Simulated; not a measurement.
How long does CCSD(T) take for C4H3OS?

C4H3OS (SMILES C#CCC(=O)[S-]) has 9 atoms, and is taken here with a charge of −1 and with spin multiplicity 1. A run at the CCSD(T)/def2-SVPD level (154 basis functions) needed 19 s, on 4 threads of an Arm Neoverse V2. Every run below took under a minute.

Neighbour distances: C–S 1.73 Å, C–O 1.23 Å, C–C 1.22 to 1.57 Å, C–H 1.07 to 1.10 Å. Single points, run with an electronic-structure code. Each run used 4 threads of an Arm Neoverse V2.

Method   Basis                        Energy (hartree)  Correlation energy (hartree)  Wall time  Notes
MP2      def2-TZVPPD (290 functions)  −626.72758        −1.04293                      5.4 s      10 frozen orbitals
CCSD(T)  def2-SVPD (154 functions)    −626.24944        −0.94827                      19 s       10 frozen orbitals

No ratio is drawn from the two times, since the runs differ in settings.

Another geometry was used too. Neighbour distances: C–S 1.69 Å, C–O 1.22 Å, C–C 1.20 to 1.56 Å, C–H 1.05 to 1.09 Å. Single point, run with an electronic-structure code. Settings: def2-SVPD (154 functions); no search from other starts. r²SCAN-D4 took 1.4 s on 4 threads of an Arm Neoverse V2. Result: energy −627.20630 hartree.

The CCSD(T)/def2-SVPD run was launched with:
    dft run input.yaml --threads 4 --pin off --max-ram 7830MiB --events-out events.jsonl --progress --plain --runs-dir runs

Each time is the wall time of a single run on a shared host, where other jobs can slow it. The program was a development build of December 2026, and later builds may differ in speed. Unless noted, its times include a search for a lower state from other starts. The results hold for the settings shown, and need not be converged.
